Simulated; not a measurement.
# How long does HSE06 take for Ga13Al3Sb16?

The system is a periodic cell of composition Ga13Al3Sb16. A run at the HSE06 level (64 atoms, 1×1×1 k mesh) finished in 39 s, on one NVIDIA GB200 GPU and 8 threads of an Arm Neoverse V2. Every run below took under a minute.

Cell: 64 atoms, edges of 12.237 Å, angles of 90°, 28.63 Å³ per atom. Single point with forces, populations and analysis of states, run with an electronic-structure code. Settings: plane waves to 420 eV with PAW; a 1×1×1 k mesh; no spin polarisation. HSE06 took 39 s on one NVIDIA GB200 GPU and 8 threads of an Arm Neoverse V2. Result: gap 1.06 eV, largest force 0.070 eV/Å.

Starting cell: 64 atoms, space group P1, edges of 12.243 Å, angles of 90°, 28.68 Å³ per atom. Relaxation of the atoms and part of the cell, run with an electronic-structure code. Further output: populations. Settings: plane waves to 420 eV with PAW; a 1×1×1 shifted k mesh; no spin polarisation; symmetry off. PBEsol took 4.8 s on one NVIDIA GB200 GPU and 8 threads of an Arm Neoverse V2. Result: relaxed volume 28.63 Å³/atom, gap 0.83 eV.

The HSE06 run was launched with `dft run in.yaml --threads 8 --pin off --max-ram 118750MiB --runs-dir r --events-out ev --progress --plain --backend cuda --devices 0, --max-vram 170GiB`.

Each time is the wall time of a single run on a shared host, where other jobs can slow it. Other jobs may have used the GPU too. The times of the program are those of a development build of December 2026. Gaps are read on the k mesh, which can miss the band edges. The results hold for the settings shown, and need not be converged.
